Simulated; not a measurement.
# Hg3Se3 at 8 levels of theory: results, times and hardware

Hg3Se3 has 6 atoms, and is taken here as neutral and with spin multiplicity 1. A run at the RPA@PBE/def2-TZVP level (273 basis functions) needed 20 s, on 4 threads of an Arm Neoverse V1, building on an earlier run. Every run below took under a minute.

Neighbour distances: Hg–Se 2.54 Å. Single points, run with an electronic-structure code. Settings: def2-TZVP (273 functions); no search from other starts; core potential; started from an earlier run. Each one ran with 4 threads of an Arm Neoverse V1.

| Method | Energy (hartree) | Correlation energy (hartree) | HOMO–LUMO gap (eV) | Wall time | Notes |
| --- | --- | --- | --- | --- | --- |
| PBE-D4 | −7664.36298 | – | 2.06 | 9.0 s | also forces |
| r²SCAN-D4 | −7665.49328 | – | 2.42 | 16 s |  |
| PBE0-D4 | −7664.46783 | – | 3.82 | 18 s |  |
| r²SCAN0-D4 | −7665.29383 | – | 4.05 | 25 s |  |
| ωB97X-V | −7664.53463 | – | 7.76 | 33 s |  |
| PBE-QIDH | −7662.95157 | – | – | 26 s | 27 frozen orbitals |
| MP2 | −7659.41717 | −2.15108 | – | 16 s | 27 frozen orbitals |
| RPA@PBE | −7659.99948 | −2.86420 | – | 20 s | 27 frozen orbitals |

No ratio to PBE-D4 is drawn for the higher levels, since the runs differ in settings.

The RPA@PBE run was launched with `dft run in.yaml --threads 4 --pin off --events-out ev --progress --plain --max-ram 4787MiB`.

Each time is the wall time of a single run on a host shared with other jobs, which makes it rough. The program was a development build of December 2026, and later builds may differ in speed. Results belong to these settings; their convergence is not shown here.
